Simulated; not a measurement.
# Timings for KBa8Hf7O24: PBEsol and HSE06

The system is a supercell of composition KBa8Hf7O24 with a charge of −3 per cell. A run at the HSE06 level (40 atoms, 1×1×1 shifted k mesh) finished in 2.8 min, on 7 threads of an Arm Neoverse V2. Every run below took under five minutes.

Cell: 40 atoms, edges of 8.315 Å, angles of 90°, 14.37 Å³ per atom. Single point with forces, populations and analysis of states, computed with an electronic-structure code. Settings: plane waves to 420 eV with PAW; a 1×1×1 shifted k mesh; no spin polarisation; symmetry off. HSE06 took 2.8 min on 7 threads of an Arm Neoverse V2. Result: gap 5.44 eV, largest force 0.227 eV/Å.

Starting cell: 40 atoms, edges of 8.315 Å, angles of 90°, 14.37 Å³ per atom. Its atoms' positions may differ from those above. Relaxation of the atoms, run with an electronic-structure code. Further output: populations. Settings: plane waves to 420 eV with PAW; a 1×1×1 shifted k mesh; no spin polarisation; symmetry off. PBEsol took 54 s on 7 threads of an Arm Neoverse V2. Result: gap 3.73 eV.

The HSE06 run was launched with `dft run in.yaml --threads 7 --pin off --max-ram 13300MiB --runs-dir r --events-out ev --progress --plain`.

Each time is the wall time of a single run on a shared host, where other jobs can slow it. The program was a development build of December 2026, and later builds may differ in speed. Gaps lie between the cell's highest filled and lowest empty level on the k mesh. The 1×1×1 mesh is coarse, and a denser one would cost more. Results belong to these settings; their convergence is not shown here.
